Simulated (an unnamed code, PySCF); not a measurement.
# How long does B2PLYP take for C2H5FOSi?

C2H5FOSi (SMILES FC=CO[SiH3]) has 10 atoms, and is taken here as neutral and with spin multiplicity 1. A run at the B2PLYP/6-311+G** level (148 basis functions) needed 41 s in PySCF, on 1 thread of an Intel Xeon Platinum 8259CL (Cascade Lake).

Neighbour distances include: Si–O 1.63 Å, C–F 1.35 Å, C–O 1.34 Å, C–C 1.32 Å. Single points, run with PySCF 2.14.0. Each one ran with 1 thread of an Intel Xeon Platinum 8259CL (Cascade Lake).

| Method | Basis | Energy (hartree) | HOMO–LUMO gap (eV) | Dipole (D) | Wall time | Notes |
| --- | --- | --- | --- | --- | --- | --- |
| HF | def2-SVP (99 functions) | −541.57523 | 13.24 | 2.13 | 10 s | also forces |
| B3LYP | 6-31G* (89 functions) | −543.75204 | 6.12 | 1.76 | 38 s | Cartesian functions; also forces |
| PBE0 | def2-SVP (99 functions) | −543.07624 | 6.90 | 1.81 | 38 s | also forces |
| B2PLYP | 6-311+G** (148 functions) | −543.50116 | – | – | 41 s | 9 frozen orbitals |

At the same numerical settings on the same kind of machine, PBE0/def2-SVP took about 3.7 times as long as HF/def2-SVP. No ratio to HF/def2-SVP is drawn for B3LYP/6-31G* or B2PLYP/6-311+G**, since the runs differ in settings.

Neighbour distances at the start include: Si–O 1.61 Å, C–F 1.30 Å, C–O 1.36 Å, C–C 1.31 Å. Geometry optimisations, run with the unnamed code. Settings: def2-SVP (99 functions). Each run used 2 threads of an Arm Neoverse V2.

| Method | Energy (hartree) | Dipole (D) |
| --- | --- | --- |
| PBE-D4 | −543.05162 | 2.09 |
| r²SCAN | −543.31802 | 2.20 |

The B2PLYP/6-311+G** run was launched with `OMP_NUM_THREADS=1 python calc.py`.

Each time is the wall time of a single run on a host shared with other jobs, which makes it rough. The unnamed code was a development build of December 2026. The results hold for the settings shown, and need not be converged.
